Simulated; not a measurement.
# B8N8 at 3 levels of theory: results, times and hardware

The system is an interface cell of composition B8N8. A run at the HSE06 level (16 atoms, 9×9×2 k mesh) needed 66 s, on 4 threads of an AMD EPYC 7R43 (Zen 3). Every run below took under five minutes.

Cell: 16 atoms, edges of 2.563, 2.563 and 16.775 Å, angles of 90°, 90° and 120°. Single points with fields on a grid, run with an electronic-structure code. Settings: plane waves to 420 eV with PAW (an earlier set); no spin polarisation. Each one ran with 4 threads of an AMD EPYC 7R43 (Zen 3).
- PBE-D3(BJ) (12×12×2 mesh; also forces): 8.8 s; gap 4.93 eV
- HSE06 (9×9×2 mesh): 66 s; gap 6.40 eV

No ratio is drawn from the two times, since the runs differ in settings.

Another structure of this composition, at the start: 16 atoms, edges of 2.550, 2.550 and 16.691 Å, angles of 90°, 90° and 120°. Relaxation of the atoms and part of the cell, run with an electronic-structure code. Further output: fields on a grid. Settings: plane waves to 500 eV with PAW (an earlier set); a 15×15×2 k mesh; no spin polarisation. r²SCAN+rVV10 took 31 s on 4 threads of an Intel Xeon 6975P-C (Granite Rapids). Result: gap 5.49 eV.

The HSE06 run was launched with `dft run input.yaml --threads 4 --pin off --max-ram 10240MiB --backend cpu --events-out ev --progress --plain --runs-dir out`.

Each time is the wall time of a single run on a host shared with other jobs, which makes it rough. The program was a development build of December 2026, and later builds may differ in speed. Gaps lie between the cell's highest filled and lowest empty level on the k mesh. Results belong to these settings; their convergence is not shown here.
